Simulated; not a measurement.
# C3H2F4O: results and run times by method

C3H2F4O (SMILES FC(F)C1OC1(F)F) has 10 atoms, and is taken here as neutral and with spin multiplicity 3, which need not be its ground state. A run at the MP2/x2c-TZVPPall level (276 basis functions) finished in 24 s, on 4 threads of an Arm Neoverse V2.

Neighbour distances: C–F 1.23 to 1.39 Å, C–O 1.26 to 1.36 Å, C–C 1.33 to 1.40 Å, C–H 0.94 to 1.13 Å. The geometry need not be a minimum. Single point, computed with an electronic-structure code. Settings: 6-31++G** (156 functions); unrestricted. ωB97M-V took 2.4 min on 4 threads of an Arm Neoverse V2. Result: energy −589.44614 hartree.

Another geometry was used too. Neighbour distances: C–F 1.26 to 1.51 Å, C–O 1.29 to 1.53 Å, C–C 1.37 to 1.77 Å, C–H 0.79 to 0.92 Å. The geometry need not be a minimum. Single point, run with an electronic-structure code. Settings: x2c-TZVPPall (276 functions); unrestricted. MP2 (8 frozen orbitals) took 24 s on 4 threads of an Arm Neoverse V2. Result: energy −589.27086 hartree, correlation energy −1.69941 hartree.

The MP2/x2c-TZVPPall run was launched with `dft run in.yaml --threads 4 --pin off --events-out ev --progress --plain --max-ram 11315MiB`.

Times are wall-clock times, each measured once on a shared host, where other jobs can slow it. The program was a development build of December 2026, and later builds may differ in speed. Unless noted, its times include a search for a lower state from other starts. Results belong to these settings; their convergence is not shown here.
